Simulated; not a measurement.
The cost of calculations on C5H6O2S2

C5H6O2S2 (SMILES CS(=O)c1ccc(S)o1) has 15 atoms, and is taken here as neutral and with spin multiplicity 1. A run at the r²SCAN-D4/def2-SVP level (164 basis functions) took 3.6 s, on 4 threads of an Arm Neoverse V1. Every run below took under ten seconds.

Neighbour distances include: S–O 1.46 Å, C–S 1.75 to 1.85 Å, C–O 1.35 to 1.36 Å, C–C 1.36 to 1.42 Å. Single points, run with an electronic-structure code. Each run used 4 threads of an Arm Neoverse V1.

Method     Basis                     Energy (hartree)  Wall time  Notes
r²SCAN-D4  def2-SVP (164 functions)  −1140.14135       3.6 s      no search from other starts
HF         STO-3G (59 functions)     −1124.35031       0.32 s

No cost ratio is given, since the runs differ in settings.

The r²SCAN-D4/def2-SVP run was launched with:
    dft run input.yaml --threads 4 --pin off --max-ram 7830MiB --events-out events.jsonl --progress --plain --runs-dir runs

Each time is the wall time of a single run on a host shared with other jobs, which makes it rough. The times of the program are those of a development build of December 2026. Unless noted, its times include a search for a lower state from other starts. The results hold for the settings shown, and need not be converged.
